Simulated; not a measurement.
# Timings for Ga4H4O8: PBE and PBE0

Ga4H4O8 has 16 atoms, and is taken here with a charge of +1 and with spin multiplicity 2. A run at the PBE0-D4/def2-SVP level (260 basis functions) needed 95 s, on 4 threads of an Arm Neoverse N1.

Neighbour distances include: Ga–Ga 2.97 Å, Ga–O 1.79 to 1.96 Å, O–O 1.64 Å, Ga–H 1.55 Å. Single points, run with an electronic-structure code. Settings: def2-SVP (260 functions); unrestricted; no search from other starts. Hardware for each run: 4 threads of an Arm Neoverse N1.
- PBE-D4 (started from an earlier run): 74 s; energy −8300.33328 hartree
- PBE0-D4: 95 s; energy −8300.42398 hartree

No ratio is drawn from the two times, since the runs differ in settings.

The PBE0-D4 run was launched with `dft run in.yaml --threads 4 --pin off --events-out ev --progress --plain --max-ram 6963MiB`.

Times are wall-clock times, each measured once on a shared host, where other jobs can slow it. The times of the program are those of a development build of December 2026. Results belong to these settings; their convergence is not shown here.
